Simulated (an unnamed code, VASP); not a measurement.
# Na27H26Te: results and run times by method

The system is a supercell of composition Na27H26Te with a charge of −1 per cell. A run at the r²SCAN level (54 atoms, 3×3×3 k mesh) took 37 min in VASP, with 1 MPI rank on an Intel Xeon Platinum 8488C (Sapphire Rapids).

Starting cell: 54 atoms, edges of 10.125 Å, angles of 60°, 13.59 Å³ per atom. Relaxation of the atoms, computed with the unnamed code. Further output: populations and field gradients. Settings: plane waves to 420 eV with PAW; a 3×3×3 k mesh; no spin polarisation; PBE. Result: gap 2.92 eV.

Cell: 54 atoms, edges of 10.125 Å, angles of 60°, 13.59 Å³ per atom. Its atoms' positions may differ from those above. Single point with forces, stress and field gradients, run with VASP 6.6.1. Settings: plane waves to 440 eV with PAW (H, Na_pv, Te); a 3×3×3 k mesh; no spin polarisation. r²SCAN took 37 min with 1 MPI rank on an Intel Xeon Platinum 8488C (Sapphire Rapids). Result: largest force 0.041 eV/Å.

The time of r²SCAN includes a first step with PBE, which took 7.6 min.

Each step of the r²SCAN run was launched with `mpirun -np 1 vasp_std > vasp.out`.

Times are wall-clock times, each measured once on a shared host, where other jobs can slow it. Gaps lie between the cell's highest filled and lowest empty level on the k mesh. The results hold for the settings shown, and need not be converged.
